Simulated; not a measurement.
# The cost of calculations on Sr2CdPb

The system is a crystal of composition Sr2CdPb. A relaxation of cell and atoms at the r²SCAN level (4 atoms, 8×8×8 k mesh) finished in 51 s, on 1 thread of an Arm Neoverse V1.

Starting cell: 4 atoms, space group Fm-3m, edges of 5.758 Å, angles of 60°, 33.74 Å³ per atom. Relaxations of cell and atoms, run with an electronic-structure code. Settings: an 8×8×8 k mesh; no spin polarisation.

| Method | Basis | Relaxed volume (Å³/atom) | Gap (eV) | Wall time | Hardware |
| --- | --- | --- | --- | --- | --- |
| PBE | PAW, 420 eV | 34.41 | 0.06 | 26 s | 1 thread, Arm Neoverse V2 |
| r²SCAN | PAW, 500 eV | 33.62 | none | 51 s | 1 thread, Arm Neoverse V1 |

No ratio is drawn from the two times, since the runs differ in hardware and settings.

The r²SCAN run was launched with `dft run input.yaml --threads 1 --pin off --max-ram 2560MiB --backend cpu --events-out ev --progress --plain --runs-dir out`.

Each time is the wall time of a single run on a shared host, where other jobs can slow it. The times of the program are those of a development build of December 2026. Gaps are read on the k mesh, which can miss the band edges. Results belong to these settings; their convergence is not shown here.
